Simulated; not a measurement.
# The cost of calculations on CH6AlNZn

CH6AlNZn has 10 atoms, and is taken here as neutral and with spin multiplicity 1. A run at the r²SCAN-D4/def2-SVP level (107 basis functions) took 2.5 s, on 2 threads of an Arm Neoverse V1. Every run below took under ten seconds.

Neighbour distances include: Zn–Al 2.48 Å, Al–N 1.80 Å, C–N 1.25 Å, Al–H 1.55 to 1.56 Å. No bond of normal length joins CH4AlNZn, H and H, which come within 0.84 Å. Single points, run with an electronic-structure code. Each one ran with 2 threads of an Arm Neoverse V1.
- r²SCAN-D4 (def2-SVP, 107 functions; no search from other starts): 2.5 s; energy −2117.69556 hartree
- HF (STO-3G, 43 functions): 1.4 s; energy −2090.77136 hartree

No cost ratio is given, since the runs differ in settings.

The r²SCAN-D4/def2-SVP run was launched with `dft run input.yaml --threads 2 --pin off --max-ram 4350MiB --events-out events.jsonl --progress --plain --runs-dir runs`.

Each time is the wall time of a single run on a shared host, where other jobs can slow it. The program was a development build of December 2026, and later builds may differ in speed. Unless noted, its times include a search for a lower state from other starts. Results belong to these settings; their convergence is not shown here.
